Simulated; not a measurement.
# Timings for K2TiCl6: PBEsol and r²SCAN

The system is a periodic cell of composition K2TiCl6. A relaxation of cell and atoms at the r²SCAN+rVV10 level (9 atoms, 6×6×6 k mesh) needed 43 s, on 4 threads of an Arm Neoverse V2.

Starting cell: 9 atoms, edges of 6.881 Å, angles of 120°, 120° and 90.1°, 25.61 Å³ per atom. Relaxation of cell and atoms, run with an electronic-structure code. Settings: plane waves to 500 eV with PAW; a 6×6×6 k mesh; no spin polarisation. r²SCAN+rVV10 took 43 s on 4 threads of an Arm Neoverse V2. Result: relaxed volume 25.26 Å³/atom, gap 2.34 eV.

Starting cell: 9 atoms, space group I4/mmm, edges of 6.917 Å, angles of 119.4°, 119.4° and 91°, 26.22 Å³ per atom. Relaxation of cell and atoms, computed with an electronic-structure code. Settings: plane waves to 420 eV with PAW; a 4×4×4 k mesh; no spin polarisation. PBEsol took 9.4 s on 4 threads of an Arm Neoverse V2. Result: relaxed volume 25.61 Å³/atom, gap 2.05 eV.

The r²SCAN+rVV10 run was launched with `dft run input.yaml --threads 4 --pin off --max-ram 4608MiB --backend cpu --events-out ev --progress --plain --runs-dir out`.

Each time is the wall time of a single run on a shared host, where other jobs can slow it. The program was a development build of December 2026, and later builds may differ in speed. Gaps are read on the k mesh, which can miss the band edges. The results hold for the settings shown, and need not be converged.
